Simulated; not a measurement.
# What PBE and CCSD cost for TaNHCl3

TaNHCl3 has 6 atoms, and is taken here with a charge of +1 and with spin multiplicity 2. A run at the CCSD/def2-SVP level (105 basis functions) needed 7.6 min, on 1 thread of an Arm Neoverse V2. Every run below took under ten minutes.

Neighbour distances: Ta–Cl 2.29 Å, Ta–N 1.75 Å, N–H 1.01 Å. Single points, run with an electronic-structure code. Settings: def2-SVP (105 functions); unrestricted; core potential. Each one ran with 1 thread of an Arm Neoverse V2.

| Method | Energy (hartree) | Correlation energy (hartree) | Wall time | Notes |
| --- | --- | --- | --- | --- |
| BLYP | −1492.33697 | – | 89 s |  |
| PBE | −1491.77695 | – | 97 s |  |
| HF | −1489.31597 | – | 33 s |  |
| MP2 | −1490.12915 | −0.81317 | 2.2 min | 16 frozen orbitals |
| CCSD | −1490.15546 | −0.83948 | 7.6 min | 16 frozen orbitals |

No ratio to PBE is drawn for MP2 or CCSD, because of different settings or searches for a lower state. MP2 gives 97 % of the correlation energy of CCSD.

Another geometry was used too. Neighbour distances: Ta–Cl 2.30 Å, Ta–N 1.74 Å, N–H 1.01 Å. Single points, run with an electronic-structure code. Settings: def2-TZVP (188 functions); unrestricted; no search from other starts; core potential; started from an earlier run. Each one ran with 4 threads of an Arm Neoverse V2.

| Method | Energy (hartree) | Wall time |
| --- | --- | --- |
| PBE-D4 | −1492.34014 | 5.5 s |
| r²SCAN-D4 | −1492.83447 | 19 s |
| PBE0-D4 | −1492.38534 | 12 s |

No ratio to PBE-D4 is drawn for r²SCAN-D4 or PBE0-D4, because of a start from an earlier run.

The CCSD/def2-SVP run was launched with `dft run in.yaml --threads 1 --pin off --max-ram 2610MiB --events-out events.jsonl --progress --plain --runs-dir runs`.

Times are wall-clock times, each measured once on a shared host, where other jobs can slow it. The times of the program are those of a development build of December 2026. Unless noted, its times include a search for a lower state from other starts. Results belong to these settings; their convergence is not shown here.
